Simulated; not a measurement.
Timings for BeBr: PBE, CCSDT(Q) and more

BeBr has 2 atoms, and is taken here with a charge of −1 and with spin multiplicity 1. A run at the CCSDT(Q)/aug-cc-pVDZ level (59 basis functions) needed 30 s, on 1 thread of an Intel Xeon at 2.5 GHz. Every run below took under five minutes.

Neighbour distances: Be–Br 2.16 Å. The geometry need not be a minimum. Single points, computed with an electronic-structure code. Hardware for each run: 1 thread of an Intel Xeon at 2.5 GHz.

Method          Basis                       Energy (hartree)  Correlation energy (hartree)  Wall time  Notes
PBE             aug-cc-pVDZ (59 functions)  −2588.50290       –                             11 s       unrestricted
r²SCAN          aug-cc-pVDZ (59 functions)  −2588.89478       –                             84 s       unrestricted; also forces
HF              def2-mTZVP (47 functions)   −2587.08341       –                             4.2 s      unrestricted
B3LYP           aug-cc-pVDZ (59 functions)  −2588.96073       –                             6.5 s      unrestricted
PBE0            aug-cc-pVDZ (59 functions)  −2588.59801       –                             3.5 s
ωB97M-V         aug-cc-pVDZ (59 functions)  −2588.77382       –                             19 s       unrestricted; also forces
B2PLYP          aug-cc-pVDZ (59 functions)  −2588.47315       –                             15 s       15 frozen orbitals; unrestricted
MP2             aug-cc-pVDZ (59 functions)  −2587.23201       −0.16682                      3.2 s      15 frozen orbitals
RPA@PBE         aug-cc-pVDZ (59 functions)  −2587.34362       −0.29304                      19 s       15 frozen orbitals; unrestricted
MRCISD+Q(2,2)   aug-cc-pVDZ (59 functions)  −2587.25856       –                             11 s       frozen core
SC-NEVPT2(2,2)  aug-cc-pVDZ (59 functions)  −2587.23231       –                             9.0 s      frozen core
CCSD(T)         aug-cc-pVDZ (59 functions)  −2587.26117       −0.19599                      7.5 s      15 frozen orbitals; also forces
BCCD(T)         aug-cc-pVDZ (59 functions)  −2587.26121       −0.19602                      4.4 s      15 frozen orbitals
CCSDT(Q)        aug-cc-pVDZ (59 functions)  −2587.26225       −0.19706                      30 s       15 frozen orbitals
CCSDTQ          STO-3G (23 functions)       −2559.03281       −0.04543                      6.0 s      15 frozen orbitals; also forces

At the same numerical settings on the same kind of machine, SC-NEVPT2(2,2)/aug-cc-pVDZ took about 2.6 times as long as PBE0/aug-cc-pVDZ, BCCD(T)/aug-cc-pVDZ about 1.2 times and CCSDT(Q)/aug-cc-pVDZ about 8.4 times. No ratio to PBE0/aug-cc-pVDZ is drawn for some of the others, because of different settings or possibly different loads on the hosts. The highest filled level lies above zero in at least one run, where the extra charge is then held only by the finite basis. ⟨S²⟩ of the unrestricted determinant reaches 0.24, against 0.00 for a pure spin state. CCSDT(Q)/aug-cc-pVDZ lies 1.08 millihartree below CCSD(T)/aug-cc-pVDZ.

The CCSDT(Q)/aug-cc-pVDZ run was launched with:
    dft run in.yaml --threads 1 --pin off --events-out ev --progress --plain --max-ram 2393MiB

Each time is the wall time of a single run on a shared host, where other jobs can slow it. The program was a development build of December 2026, and later builds may differ in speed. Unless noted, its times include a search for a lower state from other starts. The results hold for the settings shown, and need not be converged.
